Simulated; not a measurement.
# Timings for CrO3: PBE, CCSD(T) and more

CrO3 has 4 atoms, and is taken here as neutral and with spin multiplicity 1. A run at the CCSD(T)/def2-TZVPP level (157 basis functions) needed 51 s, on 4 threads of an Arm Neoverse V1, building on an earlier run. Every run below took under a minute.

Neighbour distances: Cr–O 1.56 to 1.77 Å, O–O 1.43 Å. Single points, run with an electronic-structure code. Settings: no search from other starts; started from an earlier run. Each one ran with 4 threads of an Arm Neoverse V1.
- PBE-D4 (def2-TZVP, 138 functions; also forces): 1.2 s; energy −1269.74561 hartree, HOMO–LUMO gap 0.30 eV, dipole 2.46 D
- revPBE-D4 (def2-TZVP, 138 functions): 1.1 s; energy −1270.03422 hartree, HOMO–LUMO gap 0.39 eV
- r²SCAN-D4 (def2-TZVP, 138 functions): 2.2 s; energy −1270.03574 hartree, HOMO–LUMO gap 0.93 eV
- PBE0-D4 (def2-TZVP, 138 functions): 3.5 s; energy −1269.67927 hartree, HOMO–LUMO gap 3.95 eV
- r²SCAN0-D4 (def2-TZVP, 138 functions): 5.5 s; energy −1269.90564 hartree, HOMO–LUMO gap 4.43 eV
- CCSD(T) (def2-TZVPP, 157 functions; 8 frozen orbitals): 51 s; energy −1269.09602 hartree, correlation energy −1.37118 hartree

No ratio to PBE-D4/def2-TZVP is drawn for the higher levels, since the runs differ in settings. The T1 diagnostic reaches 0.053, so coupled cluster is less dependable here than usual.

The CCSD(T)/def2-TZVPP run was launched with `dft run in.yaml --threads 4 --pin off --events-out ev --progress --plain --max-ram 3916MiB`.

Times are wall-clock times, each measured once on a shared host, where other jobs can slow it. The times of the program are those of a development build of December 2026. Results belong to these settings; their convergence is not shown here.
